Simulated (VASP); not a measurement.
# TiB17N18 at 3 levels of theory: results, times and hardware

The system is a supercell of composition TiB17N18. A run at the HSE06 level (36 atoms, 1×1×1 shifted k mesh) finished in 25 min in VASP, with 1 MPI rank on an Intel Xeon (Emerald Rapids).

Cell: 36 atoms, edges of 7.465, 7.465 and 6.495 Å, angles of 90°, 90° and 120°, 8.71 Å³ per atom. Single points with forces, stress and populations, computed with VASP 6.6.1. Settings: plane waves to 520 eV with PAW (B, N, Ti_sv); spin-polarised; total moment held.

| Method | k mesh | Pressure (GPa) | Largest force (eV/Å) | Net moment (μB) | Wall time | Hardware | Notes |
| --- | --- | --- | --- | --- | --- | --- | --- |
| LDA | 1×1×1 shifted | 4.2 | 0.621 | 1.00 | 7.7 min | 1 MPI rank, AMD EPYC 9R45 (Zen 5) |  |
| PBE | 1×1×1 | 13.2 | 0.573 | 1.00 | 3.4 min | 1 MPI rank, Intel Xeon Platinum 8481C (Sapphire Rapids) |  |
| HSE06 | 1×1×1 shifted | 7.2 | 0.443 | 1.00 | 25 min | 1 MPI rank, Intel Xeon (Emerald Rapids) | PRECFOCK = Fast; symmetry off; also field gradients |

No ratio to PBE is drawn for HSE06, since the runs differ in hardware and settings. The time of HSE06 includes a first step with PBE, which took 2.0 min.

Each step of the HSE06 run was launched with `mpirun -np 1 vasp_std > vasp.out`.

Times are wall-clock times, each measured once on a host shared with other jobs, which makes it rough. The 1×1×1 mesh is coarse, and a denser one would cost more. Results belong to these settings; their convergence is not shown here.
